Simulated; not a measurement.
# The cost of calculations on C2H4ClFSi

C2H4ClFSi has 9 atoms, and is taken here with a charge of +1 and with spin multiplicity 2. A run at the PBE0/def2-TZVPD level (239 basis functions) took 33 s, on 2 threads of an Arm Neoverse V2. Every run below took under a minute.

Neighbour distances include: Si–Cl 2.06 Å, Si–F 1.62 Å, Si–C 1.85 Å, C–C 1.34 Å. Single point, run with an electronic-structure code. Settings: def2-TZVPD (239 functions); unrestricted. PBE0 took 33 s on 2 threads of an Arm Neoverse V2. Result: energy −927.49167 hartree.

Another geometry was used too. Neighbour distances include: Si–Cl 2.04 Å, Si–F 1.56 Å, Si–C 1.82 Å, C–C 1.35 Å. The geometry need not be a minimum. Single point with forces, computed with an electronic-structure code. Settings: aug-cc-pVTZ (330 functions); unrestricted. ωB97 took 37 s on 4 threads of an AMD EPYC 7B13 (Zen 3). Result: energy −927.91269 hartree.

The PBE0/def2-TZVPD run was launched with `dft run input.yaml --threads 2 --pin off --max-ram 4350MiB --events-out events.jsonl --progress --plain --runs-dir runs`.

Times are wall-clock times, each measured once on a shared host, where other jobs can slow it. The program was a development build of December 2026, and later builds may differ in speed. Unless noted, its times include a search for a lower state from other starts. The results hold for the settings shown, and need not be converged.
